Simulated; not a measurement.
# Hf2Zr5B at 2 levels of theory: results, times and hardware

The system is a crystal of composition Hf2Zr5B. A run at the r²SCAN level (8 atoms, 12×12×2 k mesh) needed 26 s, on 1 thread of an Intel Xeon 6975P-C (Granite Rapids).

Cell: 8 atoms, space group P-3m1, edges of 3.312, 3.312 and 18.122 Å, angles of 90°, 90° and 120°, 21.52 Å³ per atom. Single points with forces and stress, run with an electronic-structure code. Settings: no spin polarisation. Hardware for each run: 1 thread of an Intel Xeon 6975P-C (Granite Rapids).

| Method | Basis | k mesh | Gap (eV) | Pressure (GPa) | Largest force (eV/Å) | Wall time |
| --- | --- | --- | --- | --- | --- | --- |
| PBE | PAW, 420 eV | 6×6×2 | none | 0.1 | 0.051 | 4.8 s |
| r²SCAN | PAW, 500 eV | 12×12×2 | none | 0.1 | 0.086 | 26 s |

No ratio is drawn from the two times, since the runs differ in settings.

The r²SCAN run was launched with `dft run input.yaml --threads 1 --pin off --max-ram 2560MiB --backend cpu --events-out ev --progress --plain --runs-dir out`.

Each time is the wall time of a single run on a shared host, where other jobs can slow it. The program was a development build of December 2026, and later builds may differ in speed. Results belong to these settings; their convergence is not shown here.
